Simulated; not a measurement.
# How long does HSE06 take for Ti36O71?

The system is a supercell of composition Ti36O71 with a charge of +2 per cell. A run at the HSE06 level (107 atoms, 1×1×1 k mesh) needed 27 s, on one NVIDIA H100 GPU and 5 threads of an AMD EPYC 7R13 (Zen 3). Every run below took under a minute.

Cell: 107 atoms, edges of 11.396, 11.396 and 11.091 Å, angles of 110°, 110° and 90°, 11.78 Å³ per atom. Single points with forces, run with an electronic-structure code. Settings: no spin polarisation.
- PBE (plane waves to 420 eV with PAW (an earlier set); 1×1×1 shifted mesh): 16 s on one NVIDIA H100 GPU and 4 threads of an AMD EPYC 7R13 (Zen 3); gap 2.52 eV, largest force 0.087 eV/Å
- r²SCAN (plane waves to 500 eV with PAW (an earlier set); 1×1×1 mesh): 9.9 s on one NVIDIA H100 GPU and 4 threads of an AMD EPYC 7R13 (Zen 3); gap 2.66 eV, largest force 0.140 eV/Å
- HSE06 (plane waves to 420 eV with PAW (an earlier set); 1×1×1 mesh): 27 s on one NVIDIA H100 GPU and 5 threads of an AMD EPYC 7R13 (Zen 3); gap 3.77 eV, largest force 0.422 eV/Å

No ratio to PBE is drawn for r²SCAN or HSE06, since the runs differ in hardware or settings.

Each time is the wall time of a single run on a shared host, where other jobs can slow it. Other jobs may have used the GPU too. The times of the program are those of a development build of December 2026. Gaps lie between the cell's highest filled and lowest empty level on the k mesh. Results belong to these settings; their convergence is not shown here.
